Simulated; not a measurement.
# How long does r²SCAN take for Hf2IrRh?

The system is a crystal of composition Hf2IrRh. A relaxation of cell and atoms at the r²SCAN level (4 atoms, 12×12×12 k mesh) finished in 3.2 min, on 1 thread of an Arm Neoverse V2. Every run below took under five minutes.

Starting cell: 4 atoms, space group Fm-3m, edges of 4.642 Å, angles of 60°, 17.69 Å³ per atom. Relaxations of cell and atoms, run with an electronic-structure code. Settings: a 12×12×12 k mesh; no spin polarisation. Each one ran with 1 thread of an Arm Neoverse V2.

| Method | Basis | Relaxed volume (Å³/atom) | Gap (eV) | Wall time |
| --- | --- | --- | --- | --- |
| PBE | PAW, 420 eV | 17.62 | none | 55 s |
| r²SCAN | PAW, 500 eV | 17.31 | none | 3.2 min |

No ratio is drawn from the two times, since the runs differ in settings.

The r²SCAN run was launched with `dft run input.yaml --threads 1 --pin off --max-ram 2560MiB --backend cpu --events-out ev --progress --plain --runs-dir out`.

Each time is the wall time of a single run on a shared host, where other jobs can slow it. The program was a development build of December 2026, and later builds may differ in speed. The results hold for the settings shown, and need not be converged.
